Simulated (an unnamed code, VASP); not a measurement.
# ZrF4 at 3 levels of theory: results, times and hardware

The system is a crystal of composition ZrF4.

Cell: 5 atoms, space group P4/mmm, edges of 4.210, 4.210 and 19.562 Å, angles of 90°, 69.36 Å³ per atom. Single points with analysis of states, computed with the unnamed code. Settings: a 6×6×2 k mesh; no spin polarisation; started from an earlier run. Each one ran with 1 thread of an Arm Neoverse V2.
- PBE (plane waves to 420 eV with PAW): 17 s; gap 4.63 eV
- r²SCAN (plane waves to 500 eV with PAW): 33 s; gap 5.17 eV

No cost ratio is given, since the runs differ in settings.

The cell is the same as above. Single point with forces and stress, run with VASP 6.6.1. Settings: plane waves to 520 eV with PAW (F, Zr_sv); a 4×4×1 k mesh; no spin polarisation. HSE06 result: gap 6.65 eV, largest force 0.380 eV/Å.

Each step of the HSE06 run was launched with `mpirun -np 1 vasp_std > vasp.out`.

Times are wall-clock times, each measured once on a host shared with other jobs, which makes it rough. The times of the unnamed code are those of a development build of December 2026. Gaps are read on the k mesh, which can miss the band edges. The results hold for the settings shown, and need not be converged.
